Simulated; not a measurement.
# SbBr2: results and run times by method

SbBr2 (SMILES [Br][Sb][Br]) has 3 atoms, and is taken here as neutral and with spin multiplicity 2. A geometry optimisation at the PBE0-D4/def2-SVP level (90 basis functions) needed 78 s, on 1 thread of an Arm Neoverse N1. Every run below took under ten minutes.

Neighbour distances at the start: Sb–Br 2.54 Å. Geometry optimisations, run with an electronic-structure code. Settings: unrestricted; core potential. Hardware for each run: 1 thread of an Arm Neoverse N1.
- PBE0-D4 (def2-SVP, 90 functions): 78 s; energy −5387.42379 hartree, dipole 2.43 D
- MP2 (def2-TZVP): 5.9 min; energy −5385.04752 hartree, correlation energy −0.86308 hartree

No ratio is drawn from the two times, since the runs differ in settings.

The PBE0-D4/def2-SVP run was launched with `dft run input.yaml --threads 1 --pin off --max-ram 2560MiB --backend cpu --events-out ev --progress --plain --runs-dir out`.

Times are wall-clock times, each measured once on a shared host, where other jobs can slow it. The program was a development build of December 2026, and later builds may differ in speed. Unless noted, its times include a search for a lower state from other starts. The results hold for the settings shown, and need not be converged.
